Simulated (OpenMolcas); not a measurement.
# What revPBE and PBE50 cost for SnBr4

SnBr4 has 5 atoms, and is taken here with a charge of −1 and with spin multiplicity 2. A run at the PBE50/ANO-RCC-VDZP level (151 basis functions) needed 2.8 min in OpenMolcas, on 1 thread of an Arm Neoverse V1. Every run below took under five minutes.

Neighbour distances: Sn–Br 2.55 Å. Single points, run with OpenMolcas 26.06. Settings: unrestricted.

| Method | Basis | Energy (hartree) | Wall time | Hardware | Notes |
| --- | --- | --- | --- | --- | --- |
| revPBE | ANO-RCC-VDZ (119 functions) | −16599.19518 | 74 s | 1 thread, AMD EPYC 7B13 (Zen 3) | DKH2 |
| PBE50 | ANO-RCC-VDZP (151 functions) | −16601.10788 | 2.8 min | 1 thread, Arm Neoverse V1 | DKH4; RICD fitting; also forces |

No cost ratio is given, since the runs differ in hardware and settings.

The PBE50/ANO-RCC-VDZP run was launched with `pymolcas job.inp > job.log`.

Each time is the wall time of a single run on a shared host, where other jobs can slow it. Results belong to these settings; their convergence is not shown here.
